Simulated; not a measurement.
CH4BLiSi at 2 levels of theory: results, times and hardware

CH4BLiSi (SMILES [SiH3][C+]1[Li-][BH]1) has 8 atoms, and is taken here as neutral and with spin multiplicity 1. A run at the r²SCAN-D4/def2-SVP level (75 basis functions) took 2.4 s, on 1 thread of an Arm Neoverse V1. Every run below took under ten seconds.

Neighbour distances include: Si–C 1.84 Å, B–C 1.36 Å, Li–C 1.99 Å, Li–B 2.19 Å. Single points, run with an electronic-structure code. Hardware for each run: 1 thread of an Arm Neoverse V1.

Method     Basis                    Energy (hartree)  Wall time  Notes
r²SCAN-D4  def2-SVP (75 functions)  −362.10543        2.4 s      no search from other starts
HF         STO-3G (28 functions)    −356.96696        0.14 s

No ratio is drawn from the two times, since the runs differ in settings.

The r²SCAN-D4/def2-SVP run was launched with:
    dft run input.yaml --threads 1 --pin off --max-ram 2610MiB --events-out events.jsonl --progress --plain --runs-dir runs

Each time is the wall time of a single run on a shared host, where other jobs can slow it. The times of the program are those of a development build of December 2026. Unless noted, its times include a search for a lower state from other starts. Results belong to these settings; their convergence is not shown here.
